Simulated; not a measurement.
# C5H7FN2O: results and run times by method

C5H7FN2O (SMILES OC(CF)n1cccn1) has 16 atoms, and is taken here as neutral and with spin multiplicity 1. A run at the CCSD(T)/def2-SVP level (161 basis functions) needed 85 s, on 4 threads of an Arm Neoverse V1. Every run below took under five minutes.

Neighbour distances include: C–F 1.38 Å, C–O 1.38 Å, N–N 1.34 Å, C–N 1.33 to 1.47 Å. Single points, computed with an electronic-structure code. Hardware for each run: 4 threads of an Arm Neoverse V1.

| Method | Basis | Energy (hartree) | Correlation energy (hartree) | Wall time | Notes |
| --- | --- | --- | --- | --- | --- |
| MP2 | def2-TZVPP (377 functions) | −478.46774 | −1.70515 | 16 s | 9 frozen orbitals |
| CCSD(T) | def2-SVP (161 functions) | −477.66939 | −1.46039 | 85 s | 9 frozen orbitals |

No ratio is drawn from the two times, since the runs differ in settings.

Another geometry was used too. Neighbour distances include: C–F 1.37 Å, C–O 1.39 Å, N–N 1.34 Å, C–N 1.32 to 1.45 Å. Single point, computed with an electronic-structure code. Settings: def2-SVP (161 functions); no search from other starts. r²SCAN-D4 took 2.8 s on 4 threads of an Arm Neoverse V1. Result: energy −478.67336 hartree.

The CCSD(T)/def2-SVP run was launched with `dft run input.yaml --threads 4 --pin off --max-ram 7830MiB --events-out events.jsonl --progress --plain --runs-dir runs`.

Each time is the wall time of a single run on a shared host, where other jobs can slow it. The times of the program are those of a development build of December 2026. Unless noted, its times include a search for a lower state from other starts. The results hold for the settings shown, and need not be converged.
